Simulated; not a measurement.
AlB2NH4: results and run times by method

AlB2NH4 has 8 atoms, and is taken here as neutral and with spin multiplicity 1. A run at the CCSD(T)/def2-TZVPP level (191 basis functions) finished in 40 s, on 2 threads of an Arm Neoverse V2. Every run below took under a minute.

Neighbour distances include: Al–N 2.00 Å, Al–B 2.25 to 2.29 Å, B–N 1.32 Å, B–B 1.59 Å. Single points, run with an electronic-structure code. Settings: def2-TZVPP (191 functions). Each run used 2 threads of an Arm Neoverse V2.

Method     Energy (hartree)  Correlation energy (hartree)  HOMO–LUMO gap (eV)  Wall time  Notes
PBE-D4     −348.99944        –                             –                   2.0 s
r²SCAN-D4  −349.19450        –                             –                   4.6 s
B3LYP-D4   −349.33126        –                             –                   4.2 s
PBE0-D4    −349.03468        –                             3.51                3.4 s
ωB97M-V    −349.21941        –                             –                   10 s
CCSD(T)    −348.60025        −0.53656                      –                   40 s       8 frozen orbitals

On like hardware and at like settings, r²SCAN-D4 took about 2.3 times as long as PBE-D4, ωB97M-V about 5.0 times and CCSD(T) about 20 times.

The CCSD(T) run was launched with:
    dft run in.yaml --threads 2 --pin off --events-out ev --progress --plain --max-ram 4352MiB

Each time is the wall time of a single run on a host shared with other jobs, which makes it rough. The program was a development build of December 2026, and later builds may differ in speed. Unless noted, its times include a search for a lower state from other starts. The results hold for the settings shown, and need not be converged.
